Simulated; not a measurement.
# C5H4O at 3 levels of theory: results, times and hardware

C5H4O (SMILES O=C=C1C=CC1) has 10 atoms, and is taken here as neutral and with spin multiplicity 1. A run at the CCSD(T)/def2-SVP level (104 basis functions) needed 8.1 s, on 2 threads of an Arm Neoverse V2. Every run below took under ten seconds.

Neighbour distances: C–O 1.17 Å, C–C 1.32 to 1.55 Å, C–H 1.09 to 1.10 Å. Single points, computed with an electronic-structure code. Each run used 2 threads of an Arm Neoverse V2.

| Method | Basis | Energy (hartree) | Correlation energy (hartree) | Wall time | Notes |
| --- | --- | --- | --- | --- | --- |
| MP2 | def2-TZVPP (242 functions) | −267.53426 | −1.00682 | 4.8 s | 6 frozen orbitals |
| CCSD(T) | def2-SVP (104 functions) | −267.11806 | −0.89448 | 8.1 s | 6 frozen orbitals |

No ratio is drawn from the two times, since the runs differ in settings.

Another geometry was used too. Neighbour distances: C–O 1.17 Å, C–C 1.29 to 1.54 Å, C–H 1.07 to 1.09 Å. Single point, computed with an electronic-structure code. Settings: def2-SVP (104 functions); no search from other starts. r²SCAN-D4 took 1.6 s on 2 threads of an Arm Neoverse V2. Result: energy −267.71147 hartree.

The CCSD(T)/def2-SVP run was launched with `dft run input.yaml --threads 2 --pin off --max-ram 4350MiB --events-out events.jsonl --progress --plain --runs-dir runs`.

Times are wall-clock times, each measured once on a host shared with other jobs, which makes it rough. The times of the program are those of a development build of December 2026. Unless noted, its times include a search for a lower state from other starts. The results hold for the settings shown, and need not be converged.
